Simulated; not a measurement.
# What PBE and r²SCAN cost for KHgF3

The system is a periodic cell of composition KHgF3. A relaxation of cell and atoms at the r²SCAN level (5 atoms, 8×8×8 k mesh) took 28 s, on 1 thread of an AMD EPYC 9R45 (Zen 5).

Starting cell: 5 atoms, edges of 4.533, 4.533 and 4.524 Å, angles of 90°, 90° and 90.1°, 18.59 Å³ per atom. Relaxations of cell and atoms, run with an electronic-structure code. Settings: an 8×8×8 k mesh; no spin polarisation.
- PBE-D3(BJ) (plane waves to 420 eV with PAW; also fields on a grid): 85 s on 1 thread of an Arm Neoverse V2; relaxed volume 18.98 Å³/atom, gap 0.55 eV
- PBEsol (plane waves to 420 eV with PAW; also fields on a grid): 51 s on 2 threads of an Arm Neoverse V1; relaxed volume 18.41 Å³/atom, gap 0.40 eV
- r²SCAN (plane waves to 500 eV with PAW): 28 s on 1 thread of an AMD EPYC 9R45 (Zen 5); relaxed volume 18.44 Å³/atom, gap 1.07 eV

No ratio to PBE-D3(BJ) is drawn for r²SCAN, since the runs differ in hardware and settings.

The r²SCAN run was launched with `dft run input.yaml --threads 1 --pin off --max-ram 2560MiB --backend cpu --events-out ev --progress --plain --runs-dir out`.

Times are wall-clock times, each measured once on a shared host, where other jobs can slow it. The program was a development build of December 2026, and later builds may differ in speed. Gaps are read on the k mesh, which can miss the band edges. Results belong to these settings; their convergence is not shown here.
